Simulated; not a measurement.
# Si2H3BrF2 at 2 levels of theory: results, times and hardware

Si2H3BrF2 has 8 atoms, and is taken here with a charge of +1 and with spin multiplicity 2. A run at the PBE0/def2-TZVPD level (250 basis functions) took 38 s, on 2 threads of an Intel Xeon Platinum 8259CL (Cascade Lake).

Neighbour distances: Si–Br 2.20 Å, Si–Si 2.33 Å, Si–F 1.59 Å, Si–H 1.48 Å. Single point with forces, run with an electronic-structure code. Settings: cc-pVTZ (213 functions); unrestricted. LC-ωPBE took 11 s on 4 threads of an Intel Xeon Platinum 8581C (Emerald Rapids). Result: energy −3353.90146 hartree.

Another geometry was used too. Neighbour distances: Si–Br 2.21 Å, Si–Si 2.33 Å, Si–F 1.62 Å, Si–H 1.49 Å. Single point, computed with an electronic-structure code. Settings: def2-TZVPD (250 functions); unrestricted. PBE0 took 38 s on 2 threads of an Intel Xeon Platinum 8259CL (Cascade Lake). Result: energy −3353.79388 hartree.

The PBE0/def2-TZVPD run was launched with `dft run input.yaml --threads 2 --pin off --max-ram 4350MiB --events-out events.jsonl --progress --plain --runs-dir runs`.

Times are wall-clock times, each measured once on a shared host, where other jobs can slow it. The times of the program are those of a development build of December 2026. Unless noted, its times include a search for a lower state from other starts. Results belong to these settings; their convergence is not shown here.
